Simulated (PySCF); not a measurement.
# C6H6FN: results and run times by method

C6H6FN (SMILES C#CC1C=NCC1F) has 14 atoms, and is taken here as neutral and with spin multiplicity 1. An NMR calculation at the PBE0/pcSseg-1 level (166 basis functions) needed 19 s in PySCF, on 1 thread of an Arm Neoverse V1. Every run below took under a minute.

Neighbour distances: C–F 1.38 Å, C–N 1.25 to 1.44 Å, C–C 1.20 to 1.55 Å, C–H 1.05 to 1.10 Å. NMR calculations with field gradients, computed with PySCF 2.14.0 (with in-house routines). Settings: density fitting. Each run used 1 thread of an Arm Neoverse V1.

| Method | Basis | Mean C shielding (ppm) | Mean H shielding (ppm) | HOMO–LUMO gap (eV) | Wall time | Notes |
| --- | --- | --- | --- | --- | --- | --- |
| OLYP | pcseg-1 (142 functions) | 102.4 | 27.28 | 4.66 | 25 s | also a triplet excitation |
| PBE0 | pcSseg-1 (166 functions) | 93.9 | 27.11 | 7.14 | 19 s |  |

No ratio is drawn from the two times, since the runs differ in settings.

Each time is the wall time of a single run on a shared host, where other jobs can slow it. Results belong to these settings; their convergence is not shown here.
